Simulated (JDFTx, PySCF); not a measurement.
# What G₀W₀@PBE0 cost for AlBrF2

The system is AlBrF2 in a periodic box. A run at the G₀W₀@PBE0 level (4 atoms, 1×1×1 k mesh) finished in 19 s in PySCF, on 2 threads of an Intel Xeon at 2.7 GHz, building on an earlier run.

Cell: 4 atoms, edges of 12.000 Å, angles of 90°. Single points, run with PySCF 2.14.0. Settings: Gaussian basis def2-svp (all-electron); a 1×1×1 k mesh; no spin polarisation; integrals read from an earlier run. Each run used 2 threads of an Intel Xeon at 2.7 GHz.
- RPA@PBE (16 frozen bands; time includes a second solve with a finite-size correction): 32 s; correlation energy −6.308 eV/atom
- G₀W₀@PBE0 (16 frozen bands): 19 s; gap 11.65 eV

No ratio is drawn from the two times, because of a start from an earlier run. The 11.65 eV of G₀W₀@PBE0 is a quasiparticle gap; its starting point has 7.88 eV.

The cell is the same as above. Single point with forces, computed with JDFTx 1.7.0 (patched build). Settings: plane waves to 1143 eV with PseudoDojo-SR-PBE-0.5-standard with smoothed tails; a 1×1×1 k mesh; no spin polarisation. PBE result: gap 5.40 eV, largest force 0.473 eV/Å.

The G₀W₀@PBE0 run was launched with `OMP_NUM_THREADS=2 python -u run.py > log`.

Times are wall-clock times, each measured once on a host shared with other jobs, which makes it rough. Gaps lie between the cell's highest filled and lowest empty level on the k mesh. Results belong to these settings; their convergence is not shown here.
